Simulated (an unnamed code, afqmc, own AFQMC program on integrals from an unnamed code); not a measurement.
# The cost of calculations on ScB

ScB has 2 atoms, and is taken here as neutral and with spin multiplicity 1. A run at the full CI/def2-SVP level (45 basis functions) took 12 min in the unnamed code, on 1 thread of an Arm Neoverse V1.

Neighbour distances: Sc–B 2.25 Å. The geometry need not be a minimum. Single points, run with the unnamed code.

| Method | Basis | Energy (hartree) | Correlation energy (hartree) | Wall time | Hardware | Notes |
| --- | --- | --- | --- | --- | --- | --- |
| PBE | def2-TZVPP (95 functions) | −785.07492 | – | 1.7 min | 1 thread, Arm Neoverse V1 | unrestricted |
| r²SCAN | def2-TZVPP (95 functions) | −785.28341 | – | 91 s | 1 thread, AMD EPYC 7R13 (Zen 3) | unrestricted |
| HF | def2-TZVPP (95 functions) | −784.28563 | – | 50 s | 1 thread, Arm Neoverse V1 | unrestricted |
| B3LYP | def2-TZVPP (95 functions) | −785.35191 | – | 1.9 min | 1 thread, Arm Neoverse V1 | unrestricted |
| HSE06 | def2-TZVPP (95 functions) | −785.09350 | – | 1.7 min | 1 thread, Arm Neoverse V1 | unrestricted |
| ωB97X-V | def2-TZVPP (95 functions) | −785.19823 | – | 7.8 min | 1 thread, Arm Neoverse V1 | unrestricted |
| B2PLYP | def2-TZVPP (95 functions) | −785.06217 | – | 1.7 min | 1 thread, Arm Neoverse V1 | 10 frozen orbitals; unrestricted |
| RPA@PBE | def2-TZVPP (95 functions) | −784.50273 | −0.29141 | 2.1 min | 1 thread, Arm Neoverse V1 | 10 frozen orbitals; unrestricted |
| MRCISD+Q(2,2) | def2-SVP (45 functions) | −784.25389 | – | 6.5 s | 1 thread, Arm Neoverse V1 | frozen core |
| CCSD(T) | 6-31G* (51 functions) | −787.56373 | −0.36000 | 12 s | 1 thread, Arm Neoverse V1 | no frozen orbitals; scalar-relativistic; also forces |
| full CI | def2-SVP (45 functions) | −784.25387 | – | 12 min | 1 thread, Arm Neoverse V1 | 10 frozen orbitals |
| full CI | def2-SVP (45 functions) | −784.25387 | – | 41 s | 1 × NVIDIA H100 + 1 thread, AMD EPYC 7R13 (Zen 3) | 10 frozen orbitals |

On like hardware and at like settings, full CI/def2-SVP (CPU) took about 110 times as long as MRCISD+Q(2,2)/def2-SVP. No ratio to MRCISD+Q(2,2)/def2-SVP is drawn for CCSD(T)/6-31G* or full CI/def2-SVP (GPU), since the runs differ in hardware or settings. ⟨S²⟩ of the unrestricted determinant reaches 1.95, against 0.00 for a pure spin state.

Another geometry was used too. Neighbour distances: Sc–B 2.71 Å. The geometry need not be a minimum. Single points, computed with the unnamed code. Settings: def2-SVP (45 functions). Each one ran with 1 thread of an Arm Neoverse V1.

| Method | Energy (hartree) | Correlation energy (hartree) | Wall time | Notes |
| --- | --- | --- | --- | --- |
| PBE | −784.92261 | – | 50 s | unrestricted |
| MP2 | −784.33001 | −0.24261 | 1.7 s | 6 frozen orbitals; also forces |
| CCSDT(Q) | −784.23871 | −0.15131 | 18 s | 10 frozen orbitals |

No ratio to PBE is drawn for MP2 or CCSDT(Q), since the runs differ in settings. ⟨S²⟩ of the unrestricted determinant reaches 1.40, against 0.00 for a pure spin state. The T1 diagnostic reaches 0.064, so coupled cluster is less dependable here than usual.

Another geometry was used too. No bond of normal length joins Sc and B, which come within 4.23 Å. The geometry need not be a minimum. Single point, computed with afqmc (an in-house AFQMC program). Settings: def2-SVP (45 functions); unrestricted; 6 correlated electrons; integrals made beforehand; AFQMC/HF (phaseless, with the HF trial state; statistical error 0.63 millihartree) on one NVIDIA H100 GPU and 2 threads of an AMD EPYC 7R13 (Zen 3). Result: energy −784.21523 hartree.

The full CI/def2-SVP (CPU) run was launched with `dft run in.yaml --threads 1 --pin off --events-out ev --progress --plain --max-ram 2393MiB`.

Times are wall-clock times, each measured once on a host shared with other jobs, which makes it rough. Other jobs may have used the GPU too. The times of the unnamed code are those of a development build of December 2026. Unless noted, its times include a search for a lower state from other starts. Results belong to these settings; their convergence is not shown here.
